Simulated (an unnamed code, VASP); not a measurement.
# Be3GaSb3 at 2 levels of theory: results, times and hardware

The system is a crystal of composition Be3GaSb3. A relaxation of cell and atoms at the r²SCAN+rVV10 level (7 atoms, 6×6×4 k mesh) finished in 5.2 min in the unnamed code, on 4 threads of an Arm Neoverse V1.

Starting cell: 7 atoms, space group Cm, edges of 5.579, 5.579 and 6.605 Å, angles of 100.2°, 100.2° and 42°, 19.31 Å³ per atom. Relaxation of cell and atoms, computed with the unnamed code. Settings: plane waves to 500 eV with PAW; a 6×6×4 k mesh; no spin polarisation. r²SCAN+rVV10 took 5.2 min on 4 threads of an Arm Neoverse V1. Result: relaxed volume 20.95 Å³/atom, no gap.

The cell is the same as at the start above. Single point with forces and stress, computed with VASP 6.6.1. Settings: plane waves to 600 eV with PAW (Be, Ga_d, Sb); a 6×6×4 k mesh; no spin polarisation; PBEsol. Result: no gap, pressure 0.3 GPa, largest force 0.043 eV/Å.

The r²SCAN+rVV10 run was launched with `dft run input.yaml --threads 4 --pin off --max-ram 4608MiB --backend cpu --events-out ev --progress --plain --runs-dir out`.

Each time is the wall time of a single run on a shared host, where other jobs can slow it. The unnamed code was a development build of December 2026, and later builds may differ in speed. The results hold for the settings shown, and need not be converged.
